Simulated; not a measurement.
# C2H10B2Si: results and run times by method

C2H10B2Si (SMILES BB(C)C[SiH3]) has 15 atoms, and is taken here as neutral and with spin multiplicity 1. A run at the CCSD(T)/def2-TZVPP level (306 basis functions) finished in 3.8 min, on 4 threads of an AMD EPYC 9R45 (Zen 5). Every run below took under five minutes.

Neighbour distances include: Si–C 1.88 Å, B–C 1.56 to 1.58 Å, B–B 1.66 Å, Si–H 1.49 Å. Single points, run with an electronic-structure code. Each run used 4 threads of an AMD EPYC 9R45 (Zen 5).

| Method | Basis | Energy (hartree) | Correlation energy (hartree) | HOMO–LUMO gap (eV) | Dipole (D) | Wall time | Notes |
| --- | --- | --- | --- | --- | --- | --- | --- |
| PBE-D4 | def2-TZVPP (306 functions) | −421.08285 | – | 3.89 | 0.83 | 1.5 s | also forces |
| r²SCAN-D4 | def2-TZVPP (306 functions) | −421.32675 | – | 4.54 | 0.81 | 2.3 s | also forces |
| PBE0-D4 | def2-TZVPP (306 functions) | −421.14874 | – | 6.21 | – | 1.9 s |  |
| ωB97M-V | def2-TZVPP (306 functions) | −421.32835 | – | 10.35 | 0.77 | 6.0 s | also forces |
| ωB97X-V | def2-TZVPP (306 functions) | −421.36587 | – | 10.81 | – | 4.0 s |  |
| B2PLYP | def2-TZVPP (306 functions) | −421.18147 | – | – | – | 3.2 s | 9 frozen orbitals |
| MP2 | def2-QZVPP (598 functions) | −420.62979 | −0.72418 | – | – | 15 s | 9 frozen orbitals |
| CCSD(T) | def2-TZVPP (306 functions) | −420.67057 | −0.78025 | – | – | 3.8 min | 9 frozen orbitals |

On like hardware and at like settings, r²SCAN-D4/def2-TZVPP took about 1.5 times as long as PBE-D4/def2-TZVPP, and ωB97M-V/def2-TZVPP about 4.0 times. No ratio to PBE-D4/def2-TZVPP is drawn for the other higher levels, since the runs differ in settings.

The CCSD(T)/def2-TZVPP run was launched with `dft run in.yaml --threads 4 --pin off --events-out ev --progress --plain --max-ram 10444MiB`.

Times are wall-clock times, each measured once on a shared host, where other jobs can slow it. The program was a development build of December 2026, and later builds may differ in speed. Unless noted, its times include a search for a lower state from other starts. The results hold for the settings shown, and need not be converged.
